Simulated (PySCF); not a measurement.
# How long does PBE0 take for C2H7F3SSi2?

C2H7F3SSi2 (SMILES C[SiH2]S[SiH2]C(F)(F)F) has 15 atoms, and is taken here as neutral and with spin multiplicity 1. A run at the PBE0/def2-SVP level (159 basis functions) took 18 s in PySCF, on 1 thread of an Arm Neoverse N1. Every run below took under a minute.

Neighbour distances include: Si–S 2.10 to 2.19 Å, Si–C 1.89 to 1.93 Å, C–F 1.34 to 1.35 Å, Si–H 1.46 Å. NMR calculation, computed with PySCF 2.14.0 (with in-house routines). Settings: pcSseg-1 (192 functions); density fitting; continuum solvent, tetrahydrofuran. B97-2 took 47 s on 1 thread of an Arm Neoverse N1. Result: mean C shielding 118.1 ppm, mean H shielding 28.77 ppm, HOMO–LUMO gap 7.29 eV.

The geometry is the same as above. Single point, run with PySCF 2.14.0 (with in-house routines). Settings: def2-SVP (159 functions); density fitting; continuum solvent, tetrahydrofuran. PBE0 took 18 s on 1 thread of an Arm Neoverse N1. Result: energy −1355.83761 hartree, HOMO–LUMO gap 7.65 eV, dipole 5.17 D.

Each time is the wall time of a single run on a host shared with other jobs, which makes it rough. The results hold for the settings shown, and need not be converged.
